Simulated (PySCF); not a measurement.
# Timings for C2HBCl2F: ωB97X and HSE06

C2HBCl2F (SMILES C#C[B-](F)(Cl)Cl) has 7 atoms, and is taken here with a charge of −1 and with spin multiplicity 1. A run at the HSE06/ma-def2-SVP level (121 basis functions) took 9.1 s in PySCF, on 1 thread of an Arm Neoverse V1. Every run below took under ten seconds.

Neighbour distances include: B–Cl 1.91 Å, B–F 1.39 Å, C–C 1.22 Å, B–C 1.58 Å. Single points, run with PySCF 2.14.0 (with in-house routines). Settings: ma-def2-SVP (121 functions); density fitting. Hardware for each run: 1 thread of an Arm Neoverse V1.

| Method | Energy (hartree) | HOMO–LUMO gap (eV) | Wall time |
| --- | --- | --- | --- |
| HSE06 | −1121.18424 | 6.17 | 9.1 s |
| ωB97X-D3(BJ) | −1121.72694 | 10.15 | 3.6 s |

No cost ratio is given, since the runs differ in settings.

Each time is the wall time of a single run on a shared host, where other jobs can slow it. The results hold for the settings shown, and need not be converged.
